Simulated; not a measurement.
# TiSiH4O4Cl4 at 10 levels of theory: results, times and hardware

TiSiH4O4Cl4 has 14 atoms, and is taken here as neutral and with spin multiplicity 1. A run at the CCSD(T)/def2-TZVPP level finished in 45 s, on one NVIDIA H100 GPU and 4 threads of an AMD EPYC 7R13 (Zen 3).

Neighbour distances include: Ti–Cl 3.11 Å, Ti–Si 3.29 Å, Si–Cl 2.03 to 2.62 Å, Ti–O 1.76 to 1.94 Å. The geometry comes from a search for a transition state. Single points, run with an electronic-structure code. Settings: def2-TZVPP. Each run used one NVIDIA H100 GPU and 4 threads of an AMD EPYC 7R13 (Zen 3).

| Method | Energy (hartree) | Dipole (D) | Wall time | Notes |
| --- | --- | --- | --- | --- |
| LDA | −3272.47046 | 4.58 | 6.4 s | also forces |
| PBE-D4 | −3282.30552 | 4.60 | 5.0 s | also forces |
| B97M-V | −3282.84748 | 4.71 | 6.4 s | also forces |
| r²SCAN-D4 | −3283.40719 | 4.72 | 6.7 s | also forces |
| B3LYP-D4 | −3283.81866 | 4.70 | 5.2 s | also forces |
| PBE0-D4 | −3282.46641 | 4.73 | 6.6 s | also forces |
| ωB97M-V | −3283.44863 | 4.81 | 6.3 s | also forces |
| PBE-QIDH | −3281.87985 | – | 5.9 s |  |
| MP2 | −3280.00744 | – | 5.1 s |  |
| CCSD(T) | −3280.16823 | – | 45 s |  |

No ratio to PBE-D4 is drawn for the higher levels, because of different settings or a GPU on a shared host.

Times are wall-clock times, each measured once on a host shared with other jobs, which makes it rough. Other jobs may have used the GPU too. The program was a development build of December 2026, and later builds may differ in speed. Unless noted, its times include a search for a lower state from other starts. Results belong to these settings; their convergence is not shown here.
